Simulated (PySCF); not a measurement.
C6H6O2: results and run times by method

C6H6O2 (SMILES CC(=O)OC=C1C=C1) has 14 atoms, and is taken here as neutral and with spin multiplicity 1. An NMR calculation at the PBE0/pcSseg-1 level (166 basis functions) needed 18 s in PySCF, on 1 thread of an Arm Neoverse V1. Every run below took under a minute.

Neighbour distances: C–O 1.20 to 1.40 Å, C–C 1.31 to 1.51 Å, C–H 1.06 to 1.09 Å. NMR calculations, run with PySCF 2.14.0 (with in-house routines). Settings: density fitting. Each one ran with 1 thread of an Arm Neoverse V1.

Method  Basis                     Mean C shielding (ppm)  Mean H shielding (ppm)  HOMO–LUMO gap (eV)  Wall time  Notes
OLYP    IGLO-II (212 functions)   76.2                    27.60                   3.23                34 s
PBE0    pcSseg-1 (166 functions)  70.8                    26.97                   5.41                18 s       also field gradients

No cost ratio is given, since the runs differ in settings.

Each time is the wall time of a single run on a host shared with other jobs, which makes it rough. Results belong to these settings; their convergence is not shown here.
